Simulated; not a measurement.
The cost of calculations on SiSbNS

SiSbNS (SMILES S=[Si]=[N+]=[Sb-]) has 4 atoms, and is taken here as neutral and with spin multiplicity 3, which need not be its ground state. A run at the CCSD(T)/def2-TZVPP level (165 basis functions) took 80 s, on 1 thread of an Arm Neoverse V1. Every run below took under five minutes.

Neighbour distances: Sb–N 2.00 Å, Si–S 1.94 Å, Si–N 1.57 Å. Single points, computed with an electronic-structure code. Settings: unrestricted; core potential. Each one ran with 1 thread of an Arm Neoverse V1.

Method   Basis                       Energy (hartree)  Correlation energy (hartree)  Dipole (D)  Wall time  Notes
PBE0     def2-TZVPD (182 functions)  −982.40757        –                             1.41        36 s       also forces
CCSD(T)  def2-TZVPP (165 functions)  −981.04169        −0.81269                      –           80 s       15 frozen orbitals

No cost ratio is given, since the runs differ in settings.

The CCSD(T)/def2-TZVPP run was launched with:
    dft run input.yaml --threads 1 --pin off --max-ram 2610MiB --events-out events.jsonl --progress --plain --runs-dir runs

Each time is the wall time of a single run on a shared host, where other jobs can slow it. The program was a development build of December 2026, and later builds may differ in speed. Unless noted, its times include a search for a lower state from other starts. The results hold for the settings shown, and need not be converged.
